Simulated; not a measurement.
The cost of calculations on Na7H6

Na7H6 has 13 atoms, and is taken here as neutral and with spin multiplicity 2. A run at the CCSD(T)/def2-SVP level (135 basis functions) took 6.2 min, on 4 threads of an Arm Neoverse V1, building on an earlier run. Every run below took under ten minutes.

Neighbour distances: Na–Na 3.06 to 3.80 Å, Na–H 2.03 to 2.39 Å. Single points, computed with an electronic-structure code. Settings: unrestricted; no search from other starts; started from an earlier run. Each one ran with 4 threads of an Arm Neoverse V1.

Method     Basis                      Energy (hartree)  Correlation energy (hartree)  Dipole (D)  Wall time  Notes
PBE-D4     def2-TZVP (260 functions)  −1138.83618       –                             2.51        15 s       also forces
B97M-V     def2-TZVP (260 functions)  −1139.44014       –                             –           75 s
r²SCAN-D4  def2-TZVP (260 functions)  −1139.45202       –                             –           33 s
PBE0-D4    def2-TZVP (260 functions)  −1138.94635       –                             –           28 s
MP2        def2-TZVP (260 functions)  −1137.77476       −1.30814                      –           20 s       7 frozen orbitals
CCSD(T)    def2-SVP (135 functions)   −1136.25215       −0.19965                      –           6.2 min    7 frozen orbitals

No ratio to PBE-D4/def2-TZVP is drawn for the higher levels, since the runs differ in settings.

The CCSD(T)/def2-SVP run was launched with:
    dft run in.yaml --threads 4 --pin off --events-out ev --progress --plain --max-ram 4787MiB

Each time is the wall time of a single run on a host shared with other jobs, which makes it rough. The program was a development build of December 2026, and later builds may differ in speed. Results belong to these settings; their convergence is not shown here.
